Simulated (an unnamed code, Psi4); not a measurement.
Timings for GeHF2: PBE, CCSD(T) and more

GeHF2 (SMILES [F][GeH+][F]) has 4 atoms, and is taken here with a charge of +1 and with spin multiplicity 1. A run at the CCSD(T)/def2-TZVPP level (124 basis functions) finished in 15 s in the unnamed code, on 2 threads of an AMD EPYC 7571. Every run below took under a minute.

Neighbour distances: Ge–F 1.66 Å, Ge–H 1.52 Å. Single points, run with the unnamed code. Settings: def2-TZVPP (124 functions). Each one ran with 2 threads of an AMD EPYC 7571.

Method     Energy (hartree)  Correlation energy (hartree)  HOMO–LUMO gap (eV)  Wall time  Notes
PBE-D4     −2276.58681       –                             –                   2.8 s
r²SCAN-D4  −2276.99512       –                             –                   6.0 s
B3LYP-D4   −2277.13114       –                             –                   3.3 s
PBE0-D4    −2276.63278       –                             9.31                3.6 s
ωB97M-V    −2276.92361       –                             –                   10 s
CCSD(T)    −2275.39481       −0.74572                      –                   15 s       11 frozen orbitals

With matching settings and hardware, r²SCAN-D4 took about 2.2 times as long as PBE-D4, ωB97M-V about 3.6 times and CCSD(T) about 5.4 times.

Another geometry was used too. Neighbour distances: Ge–F 1.73 Å, Ge–H 1.56 Å. Single point, computed with Psi4 1.11. Settings: 6-311G** (86 functions); unrestricted; MP2 (no frozen orbitals) on 1 thread of an Intel Xeon Platinum 8375C (Ice Lake). Result: energy −2275.42580 hartree, correlation energy −0.93543 hartree.

The CCSD(T)/def2-TZVPP run was launched with:
    dft run in.yaml --threads 2 --pin off --events-out ev --progress --plain --max-ram 4352MiB

Times are wall-clock times, each measured once on a host shared with other jobs, which makes it rough. The unnamed code was a development build of December 2026, and later builds may differ in speed. Unless noted, its times include a search for a lower state from other starts. Results belong to these settings; their convergence is not shown here.
